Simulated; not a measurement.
# The cost of calculations on Mo2N

The system is a crystal of composition Mo2N. A run at the HSE06 level (6 atoms, 6×6×6 k mesh) took 13 s, on 8 threads of an Intel Xeon 6975P-C (Granite Rapids). Every run below took under five minutes.

Cell: 6 atoms, space group I4_1/amd, edges of 4.970 Å, angles of 129.8°, 129.8° and 73.7°, 11.77 Å³ per atom. Single points with forces and stress, computed with an electronic-structure code. Settings: no spin polarisation.
- PBEsol (plane waves to 420 eV with PAW (an earlier set); 4×4×4 mesh): 1.1 s on 3 threads of an Intel Xeon at 2.3 GHz; no gap, pressure 0.4 GPa, largest force 0.111 eV/Å
- r²SCAN (plane waves to 500 eV with PAW (an earlier set); 12×12×12 mesh): 26 s on 4 threads of an AMD EPYC 7R43 (Zen 3); no gap, pressure 6.4 GPa, largest force 0.307 eV/Å
- HSE06 (plane waves to 420 eV with PAW (an earlier set); 6×6×6 mesh): 13 s on 8 threads of an Intel Xeon 6975P-C (Granite Rapids); no gap, pressure −1.2 GPa, largest force 0.048 eV/Å

No ratio to PBEsol is drawn for r²SCAN or HSE06, since the runs differ in hardware and settings.

Starting cell: 6 atoms, space group I4_1/amd, edges of 4.982 Å, angles of 130.1°, 130.1° and 73.2°, 11.76 Å³ per atom. Relaxations of cell and atoms, computed with an electronic-structure code. Settings: a 9×9×9 k mesh; no spin polarisation. Each run used 2 threads of an Arm Neoverse V1.
- PBE (plane waves to 420 eV with PAW): 56 s; relaxed volume 12.11 Å³/atom, no gap
- r²SCAN (plane waves to 500 eV with PAW): 92 s; relaxed volume 11.96 Å³/atom, no gap

No ratio is drawn from the two times, since the runs differ in settings.

The HSE06 run was launched with `dft run input.yaml --threads 8 --pin off --max-ram 22528MiB --backend cpu --events-out ev --progress --plain --runs-dir out`.

Each time is the wall time of a single run on a host shared with other jobs, which makes it rough. The program was a development build of December 2026, and later builds may differ in speed. The 4×4×4 mesh is coarse, and a denser one would cost more. Results belong to these settings; their convergence is not shown here.
